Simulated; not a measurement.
# How long does r²SCAN take for CH2LiSb?

CH2LiSb has 5 atoms, and is taken here as neutral and with spin multiplicity 1. A run at the r²SCAN-D4/def2-SVP level (59 basis functions) took 5.1 s, on 1 thread of an AMD EPYC (Zen 3).

Neighbour distances include: C–Sb 1.87 Å, Li–Sb 2.75 Å, Li–C 2.15 Å, C–H 1.07 Å. Single points, run with an electronic-structure code. Each run used 1 thread of an AMD EPYC (Zen 3).
- r²SCAN-D4 (def2-SVP, 59 functions; no search from other starts; core potential): 5.1 s; energy −286.96184 hartree
- HF (STO-3G, 39 functions): 1.1 s; energy −6297.14533 hartree

No cost ratio is given, since the runs differ in settings.

The r²SCAN-D4/def2-SVP run was launched with `dft run input.yaml --threads 1 --pin off --max-ram 2610MiB --events-out events.jsonl --progress --plain --runs-dir runs`.

Each time is the wall time of a single run on a host shared with other jobs, which makes it rough. The times of the program are those of a development build of December 2026. Unless noted, its times include a search for a lower state from other starts. The results hold for the settings shown, and need not be converged.
